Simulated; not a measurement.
# Na2PdF6: results and run times by method

The system is a periodic cell of composition Na2PdF6. A run at the r²SCAN level (27 atoms, 3×3×5 k mesh) needed 2.0 min, on 2 threads of an Arm Neoverse V1.

Cell: 27 atoms, space group P321, edges of 9.184, 9.184 and 5.092 Å, angles of 90°, 90° and 120°, 13.77 Å³ per atom. Single points with forces, stress, populations and field gradients, run with an electronic-structure code. Settings: a 3×3×5 k mesh. Hardware for each run: 2 threads of an Arm Neoverse V1.

| Method | Basis | Gap (eV) | Pressure (GPa) | Largest force (eV/Å) | Wall time | Notes |
| --- | --- | --- | --- | --- | --- | --- |
| PBE+SOC | fully relativistic PAW, 420 eV | 2.24 | 3.2 | 0.015 | 14 min | noncollinear spin; also fields on a grid |
| r²SCAN | PAW, 500 eV | 2.71 | −0.8 | 0.320 | 2.0 min | no spin polarisation |

No cost ratio is given, since the runs differ in settings.

The r²SCAN run was launched with `dft run input.yaml --threads 2 --pin off --max-ram 5120MiB --backend cpu --events-out ev --progress --plain --runs-dir out`.

Each time is the wall time of a single run on a host shared with other jobs, which makes it rough. The times of the program are those of a development build of December 2026. With spin, its times can include a search for a lower state. Gaps are read on the k mesh, which can miss the band edges. The results hold for the settings shown, and need not be converged.
